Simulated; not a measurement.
Timings for CrF: PBE, RPA@PBE and more

CrF has 2 atoms, and is taken here as neutral and with spin multiplicity 2. A run at the RPA@PBE/def2-TZVPP level (95 basis functions) needed 9.5 s, on one NVIDIA H100 GPU and 2 threads of an AMD EPYC 7R13 (Zen 3).

Neighbour distances: Cr–F 1.76 Å. Single points, computed with an electronic-structure code. Settings: def2-TZVPP (95 functions); unrestricted.

Method   Energy (hartree)  Correlation energy (hartree)  Dipole (D)  Wall time  Hardware                                            Notes
PBE      −1143.97928       –                             –           7.0 s      1 × NVIDIA H100 + 2 threads, AMD EPYC 7R13 (Zen 3)
B97M-V   −1144.01152       –                             –           14 s       1 × NVIDIA H100 + 2 threads, AMD EPYC 7R13 (Zen 3)
r²SCAN   −1144.24512       –                             3.54        13 s       1 × NVIDIA H100 + 2 threads, AMD EPYC 7R13 (Zen 3)  also forces
HF       −1142.77652       –                             –           18 s       1 thread, AMD EPYC 7R13 (Zen 3)
B3LYP    −1144.33077       –                             –           6.0 s      1 × NVIDIA H100 + 2 threads, AMD EPYC 7R13 (Zen 3)
PBE0     −1143.99324       –                             3.59        6.5 s      1 × NVIDIA H100 + 2 threads, AMD EPYC 7R13 (Zen 3)  also forces
ωB97M-V  −1144.20295       –                             3.34        16 s       1 × NVIDIA H100 + 2 threads, AMD EPYC 7R13 (Zen 3)  also forces
B2PLYP   −1143.97973       –                             –           14 s       1 × NVIDIA H100 + 2 threads, AMD EPYC 7R13 (Zen 3)  10 frozen orbitals
RPA@PBE  −1143.32943       −0.65924                      –           9.5 s      1 × NVIDIA H100 + 2 threads, AMD EPYC 7R13 (Zen 3)  10 frozen orbitals

No ratio to PBE is drawn for the higher levels, because of different settings or searches for a lower state. ⟨S²⟩ of the unrestricted determinant reaches 2.76, against 0.75 for a pure spin state.

The RPA@PBE run was launched with:
    dft run in.yaml --threads 2 --pin off --events-out ev --progress --plain --max-ram 16896MiB --backend cuda --devices 0, --max-vram 18GiB

Each time is the wall time of a single run on a host shared with other jobs, which makes it rough. Other jobs may have used the GPU too. The program was a development build of December 2026, and later builds may differ in speed. Unless noted, its times include a search for a lower state from other starts. The results hold for the settings shown, and need not be converged.
